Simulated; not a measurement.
# CH10AlBSi2 at 2 levels of theory: results, times and hardware

CH10AlBSi2 (SMILES B[CH]([SiH3])[AlH][SiH3]) has 15 atoms, and is taken here as neutral and with spin multiplicity 1. A run at the r²SCAN-D4/def2-SVP level (132 basis functions) finished in 3.3 s, on 2 threads of an Arm Neoverse V2. Every run below took under ten seconds.

Neighbour distances include: Al–Si 2.42 Å, Si–C 1.91 Å, Al–C 2.02 Å, B–C 1.53 Å. Single points, computed with an electronic-structure code. Each run used 2 threads of an Arm Neoverse V2.
- r²SCAN-D4 (def2-SVP, 132 functions; no search from other starts): 3.3 s; energy −889.91596 hartree
- HF (STO-3G, 47 functions): 0.24 s; energy −877.83280 hartree

No cost ratio is given, since the runs differ in settings.

The r²SCAN-D4/def2-SVP run was launched with `dft run input.yaml --threads 2 --pin off --max-ram 4350MiB --events-out events.jsonl --progress --plain --runs-dir runs`.

Each time is the wall time of a single run on a host shared with other jobs, which makes it rough. The program was a development build of December 2026, and later builds may differ in speed. Unless noted, its times include a search for a lower state from other starts. The results hold for the settings shown, and need not be converged.
